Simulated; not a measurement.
# The cost of calculations on CHGaPZn

CHGaPZn has 5 atoms, and is taken here as neutral and with spin multiplicity 2. A run at the r²SCAN-D4/def2-SVP level (100 basis functions) needed 4.8 s, on 2 threads of an Intel Xeon Platinum 8259CL (Cascade Lake). Every run below took under a minute.

Neighbour distances: Zn–P 2.70 Å, Ga–C 2.12 Å, C–P 1.59 Å. No bond of normal length joins CGaPZn and H, which come within 2.08 Å. Single points, computed with an electronic-structure code. Settings: unrestricted. Each run used 2 threads of an Intel Xeon Platinum 8259CL (Cascade Lake).
- r²SCAN-D4 (def2-SVP, 100 functions; no search from other starts): 4.8 s; energy −4083.47300 hartree
- HF (STO-3G, 51 functions): 54 s; energy −4033.20596 hartree

No cost ratio is given, since the runs differ in settings. ⟨S²⟩ of the unrestricted determinant reaches 4.00, against 0.75 for a pure spin state.

The r²SCAN-D4/def2-SVP run was launched with `dft run input.yaml --threads 2 --pin off --max-ram 4350MiB --events-out events.jsonl --progress --plain --runs-dir runs`.

Times are wall-clock times, each measured once on a shared host, where other jobs can slow it. The program was a development build of December 2026, and later builds may differ in speed. Unless noted, its times include a search for a lower state from other starts. Results belong to these settings; their convergence is not shown here.
